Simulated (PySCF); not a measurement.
# How long does PBE0 take for C3H12AsGa?

C3H12AsGa (SMILES C[CH](C)[GaH2-][AsH3+]) has 17 atoms, and is taken here as neutral and with spin multiplicity 1. An NMR calculation at the PBE0/pcSseg-1 level (193 basis functions) took 60 s in PySCF, on 1 thread of an Arm Neoverse N1.

Neighbour distances include: Ga–As 2.79 Å, Ga–C 2.05 Å, C–C 1.53 Å, As–H 1.48 to 1.50 Å. NMR calculation with field gradients, run with PySCF 2.14.0 (with in-house routines). Settings: pcSseg-1 (193 functions); density fitting. PBE0 took 60 s on 1 thread of an Arm Neoverse N1. Result: mean C shielding 160.9 ppm, mean H shielding 29.26 ppm, HOMO–LUMO gap 6.17 eV.

The geometry is the same as above. TDDFT calculation with polarisability, run with PySCF 2.14.0 (with in-house routines). Settings: def2-SVP (166 functions); density fitting; continuum solvent, chloroform. PBE (1 singlet and 2 triplets; Tamm–Dancoff) took 15 s on 1 thread of an Intel Xeon Platinum 8488C (Sapphire Rapids). Result: lowest singlet excitation 4.48 eV, HOMO–LUMO gap 4.41 eV.

Times are wall-clock times, each measured once on a host shared with other jobs, which makes it rough. The results hold for the settings shown, and need not be converged.
